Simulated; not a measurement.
# What r²SCAN and CCSD(T) cost for CH3GaN

CH3GaN (SMILES N[CH][Ga]) has 6 atoms, and is taken here as neutral and with spin multiplicity 2. A run at the CCSD(T)/def2-SVP level (75 basis functions) needed 20 s, on 1 thread of an Arm Neoverse V2. Every run below took under a minute.

Neighbour distances: Ga–C 2.01 Å, C–N 1.35 Å, N–H 1.01 Å, C–H 1.10 Å. Single points, computed with an electronic-structure code. Settings: unrestricted. Each run used 1 thread of an Arm Neoverse V2.

| Method | Basis | Energy (hartree) | Correlation energy (hartree) | Wall time | Notes |
| --- | --- | --- | --- | --- | --- |
| MP2 | def2-TZVPP (152 functions) | −2017.85509 | −0.56337 | 25 s | 11 frozen orbitals |
| CCSD(T) | def2-SVP (75 functions) | −2017.45512 | −0.52201 | 20 s | 11 frozen orbitals |

No ratio is drawn from the two times, since the runs differ in settings.

Another geometry was used too. Neighbour distances: Ga–C 2.07 Å, C–N 1.40 Å, N–H 1.01 Å, C–H 1.11 Å. Single point, computed with an electronic-structure code. Settings: def2-SVP (75 functions); unrestricted; no search from other starts. r²SCAN-D4 took 4.8 s on 1 thread of an Arm Neoverse V2. Result: energy −2019.06741 hartree.

The CCSD(T)/def2-SVP run was launched with `dft run input.yaml --threads 1 --pin off --max-ram 2610MiB --events-out events.jsonl --progress --plain --runs-dir runs`.

Times are wall-clock times, each measured once on a host shared with other jobs, which makes it rough. The program was a development build of December 2026, and later builds may differ in speed. Unless noted, its times include a search for a lower state from other starts. Results belong to these settings; their convergence is not shown here.
